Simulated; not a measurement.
# Timings for LiBa8Zr7O24: PBEsol and HSE06

The system is a supercell of composition LiBa8Zr7O24 with a charge of −1 per cell. A run at the HSE06 level (40 atoms, 1×1×1 shifted k mesh) finished in 3.9 min, on 7 threads of an Arm Neoverse V2. Every run below took under five minutes.

Cell: 40 atoms, edges of 8.362 Å, angles of 90°, 14.62 Å³ per atom. Single point with forces, populations and analysis of states, computed with an electronic-structure code. Settings: plane waves to 420 eV with PAW; a 1×1×1 shifted k mesh; no spin polarisation; symmetry off. HSE06 took 3.9 min on 7 threads of an Arm Neoverse V2. Result: gap 0.44 eV, largest force 0.173 eV/Å.

At one k point in this cell, the results of HSE06 may be off.

Starting cell: 40 atoms, edges of 8.362 Å, angles of 90°, 14.62 Å³ per atom. Its atoms' positions may differ from those above. Relaxation of the atoms, computed with an electronic-structure code. Further output: populations. Settings: plane waves to 420 eV with PAW; a 1×1×1 shifted k mesh; no spin polarisation; symmetry off. PBEsol took 40 s on 7 threads of an Arm Neoverse V2. Result: no gap.

The HSE06 run was launched with `dft run in.yaml --threads 7 --pin off --max-ram 13300MiB --runs-dir r --events-out ev --progress --plain`.

Each time is the wall time of a single run on a host shared with other jobs, which makes it rough. The times of the program are those of a development build of December 2026. Gaps lie between the cell's highest filled and lowest empty level on the k mesh. The 1×1×1 mesh is coarse, and a denser one would cost more. Results belong to these settings; their convergence is not shown here.
